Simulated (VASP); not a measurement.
# The cost of calculations on GeF5

The system is a crystal of composition GeF5. A run at the r²SCAN level (6 atoms, 6×6×14 k mesh) took 9.7 min in VASP, with 1 MPI rank on an Intel Xeon. Every run below took under ten minutes.

Cell: 6 atoms, space group P-62m, edges of 5.849, 5.849 and 2.672 Å, angles of 90°, 90° and 120°, 13.19 Å³ per atom. Single points with forces and stress, run with VASP 6.6.1. Settings: a 6×6×14 k mesh; no spin polarisation.

| Method | Basis | Gap (eV) | Pressure (GPa) | Largest force (eV/Å) | Wall time | Hardware | Notes |
| --- | --- | --- | --- | --- | --- | --- | --- |
| PBE | PAW (F, Ge_d), 600 eV | none | 0.4 | 0.140 | 4.2 min | 1 MPI rank, AMD EPYC (Zen 3) |  |
| r²SCAN | PAW (F, Ge_d), 660 eV | none | −6.3 | 0.591 | 9.7 min | 1 MPI rank, Intel Xeon | also fields on a grid |

No ratio is drawn from the two times, since the runs differ in hardware and settings. The time of r²SCAN includes a first step with PBE, which took 3.3 min.

Each step of the r²SCAN run was launched with `mpirun -np 1 vasp_std > vasp.out`.

Each time is the wall time of a single run on a shared host, where other jobs can slow it. Results belong to these settings; their convergence is not shown here.
